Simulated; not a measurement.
YbCl2 at 2 levels of theory: results, times and hardware

The system is a crystal of composition YbCl2. A run at the r²SCAN level (3 atoms, 8×8×4 k mesh) finished in 20 s, on 1 thread of an Arm Neoverse V2, building on an earlier run.

Cell: 3 atoms, space group C2/m, edges of 4.103, 4.103 and 6.679 Å, angles of 91°, 91° and 60°, 32.45 Å³ per atom. Single points, run with an electronic-structure code. Settings: an 8×8×4 k mesh; no spin polarisation. Hardware for each run: 1 thread of an Arm Neoverse V2.

Method  Basis        Gap (eV)  Pressure (GPa)  Wall time  Notes
PBE     PAW, 420 eV  0.82      0.0             46 s       also forces, stress, bands on a path, DOS, Bader charges, populations and fields on a grid
r²SCAN  PAW, 500 eV  1.11      –               20 s       started from an earlier run; also analysis of states

No cost ratio is given, since the runs differ in settings.

The r²SCAN run was launched with:
    dft run input.yaml --threads 1 --pin off --max-ram 2560MiB --backend cpu --events-out ev --progress --plain --runs-dir out

Each time is the wall time of a single run on a host shared with other jobs, which makes it rough. The program was a development build of December 2026, and later builds may differ in speed. Gaps are read on the k mesh, which can miss the band edges. Results belong to these settings; their convergence is not shown here.
